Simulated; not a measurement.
C2H9GaSi at 2 levels of theory: results, times and hardware

C2H9GaSi (SMILES C[SiH2][CH2][GaH2]) has 13 atoms, and is taken here as neutral and with spin multiplicity 3, which need not be its ground state. A run at the B2PLYP/def2-TZVP level (201 basis functions) needed 46 s, on 4 threads of an Arm Neoverse V1.

Neighbour distances include: Ga–C 1.96 Å, Si–C 1.87 Å, Ga–H 1.57 Å, Si–H 1.49 Å. Single points with forces, computed with an electronic-structure code. Settings: unrestricted. Each one ran with 4 threads of an Arm Neoverse V1.

Method   Basis                       Energy (hartree)  Dipole (D)  Wall time  Notes
LC-ωPBE  def2-TZVPD (252 functions)  −2295.44403       5.21        32 s       density fitting
B2PLYP   def2-TZVP (201 functions)   −2295.25051       –           46 s       16 frozen orbitals

No cost ratio is given, since the runs differ in settings.

The B2PLYP/def2-TZVP run was launched with:
    dft run in.yaml --threads 4 --pin off --events-out ev --progress --plain --max-ram 10444MiB

Each time is the wall time of a single run on a shared host, where other jobs can slow it. The program was a development build of December 2026, and later builds may differ in speed. Unless noted, its times include a search for a lower state from other starts. Results belong to these settings; their convergence is not shown here.
